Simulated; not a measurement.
# The cost of calculations on CH2SSi2

CH2SSi2 has 6 atoms, and is taken here as neutral and with spin multiplicity 1. A run at the CCSD(T)/def2-TZVPP level (185 basis functions) needed 59 s, on 2 threads of an Arm Neoverse N1.

Neighbour distances: Si–Si 2.20 Å, C–S 1.55 Å, Si–C 1.78 Å, Si–H 1.49 Å. Single points, run with an electronic-structure code. Settings: def2-TZVPP (185 functions). Hardware for each run: 2 threads of an Arm Neoverse N1.

| Method | Energy (hartree) | Correlation energy (hartree) | HOMO–LUMO gap (eV) | Wall time | Notes |
| --- | --- | --- | --- | --- | --- |
| PBE-D4 | −1015.94152 | – | – | 3.8 s |  |
| r²SCAN-D4 | −1016.34089 | – | – | 9.0 s |  |
| B3LYP-D4 | −1016.50611 | – | – | 4.8 s |  |
| PBE0-D4 | −1016.01125 | – | 3.51 | 5.5 s |  |
| ωB97M-V | −1016.35338 | – | – | 18 s |  |
| CCSD(T) | −1014.97952 | −0.63397 | – | 59 s | 16 frozen orbitals |

On like hardware and at like settings, r²SCAN-D4 took about 2.4 times as long as PBE-D4, ωB97M-V about 4.8 times and CCSD(T) about 16 times.

The CCSD(T) run was launched with `dft run in.yaml --threads 2 --pin off --events-out ev --progress --plain --max-ram 4352MiB`.

Each time is the wall time of a single run on a shared host, where other jobs can slow it. The times of the program are those of a development build of December 2026. Unless noted, its times include a search for a lower state from other starts. Results belong to these settings; their convergence is not shown here.
